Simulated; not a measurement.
# AlBPHF: results and run times by method

AlBPHF (SMILES B=[P][Al][F]) has 5 atoms, and is taken here as neutral and with spin multiplicity 2. A run at the CCSD(T)/def2-SVP level (69 basis functions) needed 18 s, on 1 thread of an Intel Xeon at 2.5 GHz (Skylake/Cascade Lake). Every run below took under a minute.

Neighbour distances: Al–P 2.33 Å, Al–F 1.68 Å, B–P 1.71 Å, B–H 1.19 Å. Single points, run with an electronic-structure code. Settings: unrestricted. Hardware for each run: 1 thread of an Intel Xeon at 2.5 GHz (Skylake/Cascade Lake).
- PBE0 (def2-TZVPD, 172 functions; also forces): 26 s; energy −708.79919 hartree, dipole 0.71 D
- MP2 (def2-TZVPP, 160 functions; 12 frozen orbitals): 23 s; energy −708.01031 hartree, correlation energy −0.54371 hartree
- CCSD(T) (def2-SVP, 69 functions; 12 frozen orbitals): 18 s; energy −707.56836 hartree, correlation energy −0.46368 hartree

No ratio to PBE0/def2-TZVPD is drawn for MP2/def2-TZVPP or CCSD(T)/def2-SVP, since the runs differ in settings.

Another geometry was used too. Neighbour distances: Al–P 2.33 Å, Al–F 1.67 Å, B–P 1.69 Å, B–H 1.15 Å. Single point, run with an electronic-structure code. Settings: def2-SVP (69 functions); unrestricted; no search from other starts. r²SCAN-D4 took 7.0 s on 1 thread of an Intel Xeon at 2.5 GHz (Skylake/Cascade Lake). Result: energy −708.69673 hartree.

The CCSD(T)/def2-SVP run was launched with `dft run input.yaml --threads 1 --pin off --max-ram 2610MiB --events-out events.jsonl --progress --plain --runs-dir runs`.

Times are wall-clock times, each measured once on a host shared with other jobs, which makes it rough. The program was a development build of December 2026, and later builds may differ in speed. Unless noted, its times include a search for a lower state from other starts. The results hold for the settings shown, and need not be converged.
